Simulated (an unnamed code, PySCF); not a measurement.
# The cost of calculations on HfSiNH4F3

HfSiNH4F3 has 10 atoms, and is taken here as neutral and with spin multiplicity 1. A run at the CCSD(T)/def2-SVP level (126 basis functions) took 23 s in the unnamed code, on 4 threads of an Arm Neoverse V1, building on an earlier run.

Neighbour distances include: Hf–Si 3.36 Å, Hf–F 1.92 Å, Hf–N 2.04 Å, Si–N 1.76 Å. Single points, computed with the unnamed code. Settings: no search from other starts; core potential; started from an earlier run. Each one ran with 4 threads of an Arm Neoverse V1.

| Method | Basis | Energy (hartree) | Correlation energy (hartree) | HOMO–LUMO gap (eV) | Dipole (D) | Wall time | Notes |
| --- | --- | --- | --- | --- | --- | --- | --- |
| PBE-D4 | def2-TZVP (225 functions) | −694.22127 | – | 5.17 | – | 2.5 s |  |
| r²SCAN-D4 | def2-TZVP (225 functions) | −694.54626 | – | 5.75 | – | 4.8 s |  |
| HF | def2-TZVP (225 functions) | −692.00947 | – | 13.05 | – | 1.9 s |  |
| HSE06-D4 | def2-TZVP (225 functions) | −694.18829 | – | 6.61 | 2.12 | 5.5 s | also forces |
| PBE0-D4 | def2-TZVP (225 functions) | −694.21151 | – | 7.37 | – | 3.7 s |  |
| MP2 | def2-TZVP (225 functions) | −693.37702 | −1.36755 | – | – | 3.1 s | 9 frozen orbitals |
| RPA@PBE | def2-TZVP (225 functions) | −693.99395 | −2.08853 | – | – | 7.0 s | 9 frozen orbitals |
| CCSD(T) | def2-SVP (126 functions) | −692.55408 | −1.10675 | – | – | 23 s | 9 frozen orbitals |

No ratio to PBE-D4/def2-TZVP is drawn for the higher levels, because of different settings or a start from an earlier run.

Another geometry was used too. Neighbour distances include: Hf–Si 3.27 Å, Hf–F 1.90 to 1.91 Å, Hf–N 2.03 Å, Si–N 1.73 Å. Single points, run with PySCF 2.14.0. Settings: density fitting; core potential. Each one ran with 2 threads of an Intel Xeon 6975P-C (Granite Rapids).

| Method | Basis | Energy (hartree) | Correlation energy (hartree) | HOMO–LUMO gap (eV) | Dipole (D) | Notes |
| --- | --- | --- | --- | --- | --- | --- |
| PBE-D4 | def2-TZVPP (278 functions) | −694.22838 | – | 5.29 | 2.06 |  |
| r²SCAN-D4 | def2-TZVPP (278 functions) | −694.55503 | – | 5.92 | 2.11 |  |
| PBE0-D4 | def2-TZVPP (278 functions) | −694.22066 | – | 7.46 | 2.17 |  |
| B2PLYP | def2-TZVPP (278 functions) | −694.28672 | – | – | – | 9 frozen orbitals |
| MP2 | def2-TZVPP (278 functions) | −693.43017 | −1.40999 | – | – | 9 frozen orbitals |
| CCSD(T) | def2-SVP (126 functions) | −692.55319 | −1.10705 | – | – | 9 frozen orbitals |

The CCSD(T)/def2-SVP (unnamed code) run was launched with `dft run in.yaml --threads 4 --pin off --events-out ev --progress --plain --max-ram 4787MiB`.

Times are wall-clock times, each measured once on a shared host, where other jobs can slow it. The unnamed code was a development build of December 2026, and later builds may differ in speed. Results belong to these settings; their convergence is not shown here.
